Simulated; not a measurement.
# What HF and r²SCAN cost for C3H8GaNO

C3H8GaNO has 14 atoms, and is taken here as neutral and with spin multiplicity 1. A run at the r²SCAN-D4/def2-SVP level (142 basis functions) finished in 2.0 s, on 4 threads of an Arm Neoverse V1.

Neighbour distances include: Ga–O 2.27 Å, Ga–N 2.22 Å, Ga–C 2.04 Å, C–O 1.23 Å. Single points, computed with an electronic-structure code. Each one ran with 4 threads of an Arm Neoverse V1.
- r²SCAN-D4 (def2-SVP, 142 functions; no search from other starts): 2.0 s; energy −2173.35179 hartree
- HF (STO-3G, 51 functions): 0.27 s; energy −2145.27086 hartree

No cost ratio is given, since the runs differ in settings.

The r²SCAN-D4/def2-SVP run was launched with `dft run input.yaml --threads 4 --pin off --max-ram 7830MiB --events-out events.jsonl --progress --plain --runs-dir runs`.

Times are wall-clock times, each measured once on a host shared with other jobs, which makes it rough. The program was a development build of December 2026, and later builds may differ in speed. Unless noted, its times include a search for a lower state from other starts. The results hold for the settings shown, and need not be converged.
